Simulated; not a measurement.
# CHAlB: results and run times by method

CHAlB (SMILES [CH+]=[B][Al]) has 4 atoms, and is taken here with a charge of +1 and with spin multiplicity 3, which need not be its ground state. A run at the r²SCAN-D4/def2-SVP level (51 basis functions) took 13 s, on 1 thread of an Arm Neoverse V2.

Neighbour distances: Al–B 2.03 Å, B–C 1.36 Å, C–H 1.07 Å. Single points, computed with an electronic-structure code. Settings: unrestricted. Hardware for each run: 1 thread of an Arm Neoverse V2.

| Method | Basis | Energy (hartree) | Wall time | Notes |
| --- | --- | --- | --- | --- |
| r²SCAN-D4 | def2-SVP (51 functions) | −305.33260 | 13 s | no search from other starts |
| HF | STO-3G (20 functions) | −301.04544 | 1.4 s |  |

No ratio is drawn from the two times, since the runs differ in settings. ⟨S²⟩ of the unrestricted determinant reaches 2.23, against 2.00 for a pure spin state.

The r²SCAN-D4/def2-SVP run was launched with `dft run input.yaml --threads 1 --pin off --max-ram 2610MiB --events-out events.jsonl --progress --plain --runs-dir runs`.

Times are wall-clock times, each measured once on a host shared with other jobs, which makes it rough. The times of the program are those of a development build of December 2026. Unless noted, its times include a search for a lower state from other starts. Results belong to these settings; their convergence is not shown here.
